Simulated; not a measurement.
# How long does CCSD(T) take for GeH4O4?

GeH4O4 has 9 atoms, and is taken here as neutral and with spin multiplicity 1. A run at the CCSD(T)/def2-SVP level (108 basis functions) needed 8.0 s, on 4 threads of an Arm Neoverse V2, building on an earlier run. Every run below took under ten seconds.

Neighbour distances: Ge–O 1.82 to 1.83 Å, O–O 1.40 to 1.51 Å, Ge–H 1.55 Å, O–H 0.98 to 1.00 Å. Single points, computed with an electronic-structure code. Settings: no search from other starts; started from an earlier run. Hardware for each run: 4 threads of an Arm Neoverse V2.

| Method | Basis | Energy (hartree) | Correlation energy (hartree) | HOMO–LUMO gap (eV) | Dipole (D) | Wall time | Notes |
| --- | --- | --- | --- | --- | --- | --- | --- |
| PBE-D4 | def2-TZVP (196 functions) | −2379.69339 | – | 3.93 | 4.18 | 1.8 s | also forces |
| r²SCAN-D4 | def2-TZVP (196 functions) | −2380.15074 | – | 4.56 | – | 2.9 s |  |
| PBE0-D4 | def2-TZVP (196 functions) | −2379.71824 | – | 7.02 | – | 2.3 s |  |
| r²SCAN0-D4 | def2-TZVP (196 functions) | −2380.06558 | – | 7.46 | – | 3.5 s |  |
| ωB97M-V | def2-TZVP (196 functions) | −2380.09179 | – | 11.57 | – | 6.5 s |  |
| CCSD(T) | def2-SVP (108 functions) | −2377.49938 | −1.04912 | – | – | 8.0 s | 13 frozen orbitals |

No ratio to PBE-D4/def2-TZVP is drawn for the higher levels, since the runs differ in settings.

The CCSD(T)/def2-SVP run was launched with `dft run in.yaml --threads 4 --pin off --events-out ev --progress --plain --max-ram 3916MiB`.

Times are wall-clock times, each measured once on a host shared with other jobs, which makes it rough. The program was a development build of December 2026, and later builds may differ in speed. Results belong to these settings; their convergence is not shown here.
